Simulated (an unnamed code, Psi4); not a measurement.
# What PBE cost for SiH2Br

SiH2Br has 4 atoms, and is taken here as neutral and with spin multiplicity 2.

Neighbour distances: Si–Br 2.43 Å, Si–H 1.50 Å. Single points, run with the unnamed code. Settings: STO-3G (29 functions); unrestricted. Each one ran with 1 thread of an Arm Neoverse V1.

| Method | Energy (hartree) | Correlation energy (hartree) | Wall time | Notes |
| --- | --- | --- | --- | --- |
| PBE | −2832.68482 | – | 2.6 s |  |
| SVWN5 | −2828.31598 | – | 1.5 s |  |
| r²SCAN | −2833.35773 | – | 7.5 s |  |
| HF | −2831.39205 | – | 0.63 s |  |
| HSE06 | −2832.94451 | – | 2.9 s |  |
| PBE0 | −2832.95040 | – | 2.5 s |  |
| ωB97M-V | −2833.40202 | – | 31 s |  |
| B2PLYP | −2832.81493 | – | 2.9 s | 14 frozen orbitals |
| MP2 | −2831.43089 | −0.03884 | 0.30 s | 14 frozen orbitals |
| RPA@PBE | −2831.48693 | −0.11773 | 3.3 s | 14 frozen orbitals |
| CCSD(T) | −2831.45121 | −0.05916 | 0.55 s | 14 frozen orbitals |
| CCSDT | −2831.45174 | −0.05969 | 1.5 s | 14 frozen orbitals |
| CCSDT(Q) | −2831.45173 | −0.05968 | 2.6 s | 14 frozen orbitals |
| full CI | −2831.45170 | – | 3.6 s | 14 frozen orbitals |

No ratio to PBE is drawn for the higher levels, because of different settings or searches for a lower state. CCSDT(Q) lies 0.52 millihartree below CCSD(T).

The geometry is the same as above. Single points, computed with Psi4 1.11. Settings: unrestricted.

| Method | Basis | Energy (hartree) | Correlation energy (hartree) | Dipole (D) | Notes |
| --- | --- | --- | --- | --- | --- |
| revTPSS | 6-31G* (58 functions) | −2863.72125 | – | 2.56 | Cartesian functions; also forces |
| ωB97X-V | def2-TZVPP (118 functions) | −2864.54042 | – | 2.66 |  |
| DSD-PBEP86 | def2-TZVPP (118 functions) | −2863.69602 | – | – | 14 frozen orbitals; density fitting for correlation |
| MP3 | def2-TZVPP (118 functions) | −2862.90420 | −0.39853 | – | 14 frozen orbitals |

No ratio to revTPSS/6-31G* is drawn for ωB97X-V/def2-TZVPP, DSD-PBEP86/def2-TZVPP or MP3/def2-TZVPP, since the runs differ in hardware and settings.

The MP3/def2-TZVPP run was launched with `psi4 --qcschema input.json -n 1 --memory 1600MB`.

Times are wall-clock times, each measured once on a host shared with other jobs, which makes it rough. The unnamed code was a development build of December 2026, and later builds may differ in speed. Unless noted, its times include a search for a lower state from other starts. The results hold for the settings shown, and need not be converged.
